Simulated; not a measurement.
# AlSiNHF2: results and run times by method

AlSiNHF2 (SMILES N=[Si][Al]([F])[F]) has 6 atoms, and is taken here as neutral and with spin multiplicity 2. A run at the r²SCAN-D4/def2-SVP level (83 basis functions) finished in 2.7 s, on 2 threads of an Arm Neoverse V1.

Neighbour distances: Al–Si 2.41 Å, Al–F 1.66 to 1.67 Å, Si–N 1.61 Å, N–H 1.00 Å. Single points, run with an electronic-structure code. Settings: unrestricted. Each run used 2 threads of an Arm Neoverse V1.

| Method | Basis | Energy (hartree) | Wall time | Notes |
| --- | --- | --- | --- | --- |
| r²SCAN-D4 | def2-SVP (83 functions) | −786.51996 | 2.7 s | no search from other starts |
| HF | STO-3G (34 functions) | −775.00350 | 0.83 s |  |

No ratio is drawn from the two times, since the runs differ in settings. ⟨S²⟩ of the unrestricted determinant reaches 1.33, against 0.75 for a pure spin state.

The r²SCAN-D4/def2-SVP run was launched with `dft run input.yaml --threads 2 --pin off --max-ram 4350MiB --events-out events.jsonl --progress --plain --runs-dir runs`.

Times are wall-clock times, each measured once on a host shared with other jobs, which makes it rough. The times of the program are those of a development build of December 2026. Unless noted, its times include a search for a lower state from other starts. The results hold for the settings shown, and need not be converged.
